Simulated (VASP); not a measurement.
# Al64BiN63: results and run times by method

The system is a supercell of composition Al64BiN63. A run at the HSE06 level (128 atoms, 1×1×1 k mesh) finished in 22 min in VASP, on one NVIDIA H100 GPU and 1 MPI rank on an AMD EPYC 7R13 (Zen 3).

Cell: 128 atoms, edges of 12.355 Å, angles of 60°, 10.42 Å³ per atom. Single points with forces, stress and fields on a grid, computed with VASP 6.6.1. Settings: plane waves to 520 eV with PAW (Al, Bi_d, N); a 1×1×1 k mesh; no spin polarisation. Each run used one NVIDIA H100 GPU and 1 MPI rank on an AMD EPYC 7R13 (Zen 3).
- PBE: 3.3 min; gap 1.09 eV, pressure 8.9 GPa, largest force 0.054 eV/Å
- HSE06 (PRECFOCK = Fast): 22 min; gap 2.05 eV, pressure 3.8 GPa, largest force 0.247 eV/Å

No cost ratio is given, because of a GPU on a shared host. The gap is 0.96 eV wider with HSE06 than with PBE. The time of HSE06 includes a first step with PBE, which took 2.7 min.

Each step of the HSE06 run was launched with `mpirun -np 1 vasp_gam > vasp.out`.

Each time is the wall time of a single run on a host shared with other jobs, which makes it rough. Other jobs may have used the GPU too. Gaps lie between the cell's highest filled and lowest empty level on the k mesh. Results belong to these settings; their convergence is not shown here.
